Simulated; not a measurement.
# Timings for C2H8InSi: HF and r²SCAN

C2H8InSi (SMILES C[CH2][In+][SiH3]) has 12 atoms, and is taken here with a charge of +1 and with spin multiplicity 1. A run at the r²SCAN-D4/def2-SVP level (112 basis functions) took 1.2 s, on 2 threads of an Intel Xeon 6975P-C (Granite Rapids).

Neighbour distances include: In–Si 2.82 Å, In–C 2.37 Å, C–C 1.52 Å, Si–H 1.47 Å. Single points, run with an electronic-structure code. Each run used 2 threads of an Intel Xeon 6975P-C (Granite Rapids).
- r²SCAN-D4 (def2-SVP, 112 functions; no search from other starts; core potential): 1.2 s; energy −560.21918 hartree, HOMO–LUMO gap 3.58 eV
- HF (STO-3G, 54 functions): 0.32 s; energy −6047.80499 hartree

No cost ratio is given, since the runs differ in settings.

The r²SCAN-D4/def2-SVP run was launched with `dft run input.yaml --threads 2 --pin off --max-ram 4350MiB --events-out events.jsonl --progress --plain --runs-dir runs`.

Times are wall-clock times, each measured once on a shared host, where other jobs can slow it. The times of the program are those of a development build of December 2026. Unless noted, its times include a search for a lower state from other starts. The results hold for the settings shown, and need not be converged.
